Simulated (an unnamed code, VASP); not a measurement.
# The cost of calculations on BeZnSe2

The system is a crystal of composition BeZnSe2. A run at the G₀W₀@PBE level (4 atoms, 6×6×2 k mesh) finished in 19 min in VASP, with 1 MPI rank on an AMD EPYC (Zen 5).

Cell: 4 atoms, space group P3m1, edges of 3.819, 3.819 and 6.322 Å, angles of 90°, 90° and 120°, 19.96 Å³ per atom. Single points, run with VASP 6.6.1. Settings: no spin polarisation.

| Method | Basis | k mesh | Gap (eV) | Pressure (GPa) | Largest force (eV/Å) | Wall time | Hardware | Notes |
| --- | --- | --- | --- | --- | --- | --- | --- | --- |
| PBE | PAW (Be, Se, Zn), 600 eV | 6×6×2 | 2.25 | 1.8 | 0.155 | 25 s | 1 MPI rank, AMD EPYC (Zen 5) | also forces and stress |
| r²SCAN | PAW (Be, Se, Zn), 660 eV | 6×6×2 | 2.87 | 0.1 | 0.023 | 3.2 min | 1 MPI rank, Intel Xeon (Emerald Rapids) | also forces, stress and fields on a grid |
| HSE06 | PAW (Be, Se, Zn), 520 eV | 6×6×2 | 3.36 | 0.4 | 0.146 | 31 min | 1 MPI rank, AMD EPYC (Zen 5) | also forces and stress |
| PBE0 | PAW (Be, Se, Zn), 520 eV | 6×6×4 | 4.03 | 0.3 | 0.139 | 1.8 h | 1 MPI rank, Intel Xeon | also forces and stress |
| G₀W₀@LDA | PAW (Be_GW, Se_GW, Zn_GW), 500 eV | 6×6×2 | 3.39 | – | – | 12 min | 1 MPI rank, Intel Xeon (Emerald Rapids) | 119 bands; screening to 60 eV; PRECFOCK = Fast |
| G₀W₀@PBE | PAW (Be_GW, Se_GW, Zn_GW), 500 eV | 6×6×2 | 3.52 | – | – | 19 min | 1 MPI rank, AMD EPYC (Zen 5) | 222 bands; screening to 100 eV; PRECFOCK = Fast |
| G₀W₀@r²SCAN | PAW (Be_GW, Se_GW, Zn_GW), 500 eV | 3×3×2 | 3.71 | – | – | 3.4 min | 1 MPI rank, Intel Xeon | 119 bands; screening to 60 eV; PRECFOCK = Fast |

No ratio to PBE is drawn for the higher levels, since the runs differ in hardware or settings. The 3.39 eV of G₀W₀@LDA is a quasiparticle gap; its starting point has 2.03 eV. The times of r²SCAN, HSE06 and PBE0 include a first step with PBE, which took 40 s, 13 s and 22 s. Of the 3.4 min for G₀W₀@r²SCAN, the GW step itself took 47 s.

The cell is the same as above. Single points, run with the unnamed code. Settings: no spin polarisation.

| Method | Basis | k mesh | Gap (eV) | Pressure (GPa) | Largest force (eV/Å) | Notes |
| --- | --- | --- | --- | --- | --- | --- |
| PBE | PAW, 420 eV | 12×12×4 | 2.25 | 1.5 | 0.153 | also forces, stress and bands on a path |
| r²SCAN | PAW, 500 eV | 6×6×4 | 2.86 | 0.0 | 0.003 | also forces and stress |
| HSE06 | PAW, 420 eV | 6×6×2 | 3.37 | 0.4 | 0.136 | also forces, stress, bands on a path and fields on a grid |
| G₀W₀@PBE | PAW, 420 eV | 6×6×2 | 3.49 | – | – | 551 empty bands; screening to 210 eV; contour deformation |

No ratio to PBE is drawn for r²SCAN, HSE06 or G₀W₀@PBE, since the runs differ in hardware or settings. The 3.49 eV of G₀W₀@PBE is a quasiparticle gap; its starting point has 2.25 eV.

Starting cell: 4 atoms, space group P3m1, edges of 3.846, 3.846 and 6.369 Å, angles of 90°, 90° and 120°, 20.40 Å³ per atom. Relaxation of cell and atoms, computed with the unnamed code. Further output: fields on a grid. Settings: plane waves to 500 eV with PAW; a 12×12×4 k mesh; no spin polarisation; r²SCAN. Result: relaxed volume 19.96 Å³/atom, gap 2.86 eV.

Each step of the G₀W₀@PBE (VASP) run was launched with `mpirun -np 1 vasp_std > vasp.out`.

Each time is the wall time of a single run on a host shared with other jobs, which makes it rough. The unnamed code was a development build of December 2026. Gaps are read on the k mesh, which can miss the band edges. Results belong to these settings; their convergence is not shown here.
